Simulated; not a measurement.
# How long does r²SCAN take for VSi95C96?

The system is a supercell of composition VSi95C96 with a charge of +2 per cell. A run at the r²SCAN level (192 atoms, 1×1×1 shifted k mesh) finished in 22 s, on one NVIDIA H100 GPU and 11 threads of an AMD EPYC 7R13 (Zen 3).

Cell: 192 atoms, edges of 12.312, 15.994 and 10.076 Å, angles of 90°, 10.33 Å³ per atom. Single point with forces, populations and analysis of states, run with an electronic-structure code. Settings: plane waves to 500 eV with PAW; a 1×1×1 shifted k mesh; spin-polarised; symmetry off. r²SCAN took 22 s on one NVIDIA H100 GPU and 11 threads of an AMD EPYC 7R13 (Zen 3). Result: gap 0.03 eV, largest force 0.174 eV/Å, net moment 0.59 μB.

Starting cell: 192 atoms, edges of 12.312, 15.994 and 10.076 Å, angles of 90°, 10.33 Å³ per atom. Its atoms' positions may differ from those above. Relaxation of the atoms, computed with an electronic-structure code. Further output: populations. Settings: plane waves to 420 eV with PAW; a 1×1×1 shifted k mesh; spin-polarised; symmetry off. PBEsol took 25 s on one NVIDIA GB300 GPU and 8 threads of an Arm Neoverse V2. Result: no gap.

The r²SCAN run was launched with `dft run in.yaml --threads 11 --pin off --max-ram 161500MiB --runs-dir r --events-out ev --progress --plain --backend cuda --devices 0, --max-vram 75GiB`.

Times are wall-clock times, each measured once on a shared host, where other jobs can slow it. Other jobs may have used the GPU too. The program was a development build of December 2026, and later builds may differ in speed. With spin, its times can include a search for a lower state. Gaps lie between the cell's highest filled and lowest empty level on the k mesh. The 1×1×1 mesh is coarse, and a denser one would cost more. Some runs may not have reached the lowest state. Results belong to these settings; their convergence is not shown here.
